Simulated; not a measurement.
# What HF and r²SCAN cost for Si2H6O2

Si2H6O2 has 10 atoms, and is taken here with a charge of +1 and with spin multiplicity 2. A run at the r²SCAN-D4/def2-SVP level (94 basis functions) needed 1.9 s, on 2 threads of an Intel Xeon 6975P-C (Granite Rapids).

Neighbour distances: Si–O 1.57 to 1.64 Å, Si–H 1.44 Å, O–H 0.96 to 0.98 Å. No bond of normal length joins SiH3O and SiH3O, which come within 1.67 Å. Single points, computed with an electronic-structure code. Settings: unrestricted. Each run used 2 threads of an Intel Xeon 6975P-C (Granite Rapids).

| Method | Basis | Energy (hartree) | Wall time | Notes |
| --- | --- | --- | --- | --- |
| r²SCAN-D4 | def2-SVP (94 functions) | −732.31013 | 1.9 s | no search from other starts |
| HF | STO-3G (34 functions) | −722.12319 | 0.20 s |  |

No cost ratio is given, since the runs differ in settings.

The r²SCAN-D4/def2-SVP run was launched with `dft run input.yaml --threads 2 --pin off --max-ram 4350MiB --events-out events.jsonl --progress --plain --runs-dir runs`.

Each time is the wall time of a single run on a shared host, where other jobs can slow it. The times of the program are those of a development build of December 2026. Unless noted, its times include a search for a lower state from other starts. The results hold for the settings shown, and need not be converged.
